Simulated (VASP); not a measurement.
# Timings for LiAg2Si2: PBE and HSE06

The system is a crystal of composition LiAg2Si2. A run at the HSE06 level (5 atoms, 3×3×3 k mesh) finished in 13 min in VASP, with 1 MPI rank on an Intel Xeon.

Cell: 5 atoms, space group I4/mmm, edges of 4.057, 4.057 and 5.638 Å, angles of 68.9°, 68.9° and 90°, 15.98 Å³ per atom. Single points with forces and stress, run with VASP 6.6.1. Settings: no spin polarisation.
- PBE (plane waves to 750 eV with PAW (Ag, Li_sv, Si); 9×9×9 mesh): 2.4 min with 1 MPI rank on an AMD EPYC (Zen 5); no gap, pressure 16.3 GPa, largest force 0.304 eV/Å
- HSE06 (plane waves to 650 eV with PAW (Ag, Li_sv, Si); 3×3×3 mesh): 13 min with 1 MPI rank on an Intel Xeon; no gap, pressure 14.7 GPa, largest force 1.173 eV/Å

No cost ratio is given, since the runs differ in hardware and settings. The time of HSE06 includes a first step with PBE, which took 11 s.

Each step of the HSE06 run was launched with `mpirun -np 1 vasp_std > vasp.out`.

Times are wall-clock times, each measured once on a shared host, where other jobs can slow it. The 3×3×3 mesh is coarse, and a denser one would cost more. Results belong to these settings; their convergence is not shown here.
